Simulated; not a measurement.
# EuTl3 at 2 levels of theory: results, times and hardware

The system is a periodic cell of composition EuTl3. A relaxation of cell and atoms at the r²SCAN level (4 atoms, 9×9×9 k mesh) needed 89 s, on 4 threads of an Arm Neoverse V2. Every run below took under ten minutes.

Starting cell: 4 atoms, edges of 4.866 Å, angles of 90.1°, 28.80 Å³ per atom. Relaxations of cell and atoms, run with an electronic-structure code. Further output: populations. Settings: spin-polarised.

| Method | Basis | k mesh | Relaxed volume (Å³/atom) | Gap (eV) | Net moment (μB) | Wall time | Hardware |
| --- | --- | --- | --- | --- | --- | --- | --- |
| PBE | PAW, 420 eV | 12×12×12 | 29.42 | none | 7.07 | 5.8 min | 1 thread, Arm Neoverse V2 |
| r²SCAN | PAW, 500 eV | 9×9×9 | 28.52 | none | 7.28 | 89 s | 4 threads, Arm Neoverse V2 |

No cost ratio is given, since the runs differ in hardware and settings.

The r²SCAN run was launched with `dft run input.yaml --threads 4 --pin off --max-ram 8192MiB --backend cpu --events-out ev --progress --plain --runs-dir out`.

Each time is the wall time of a single run on a host shared with other jobs, which makes it rough. The program was a development build of December 2026, and later builds may differ in speed. With spin, its times can include a search for a lower state. Some runs may not have reached the lowest state. The results hold for the settings shown, and need not be converged.
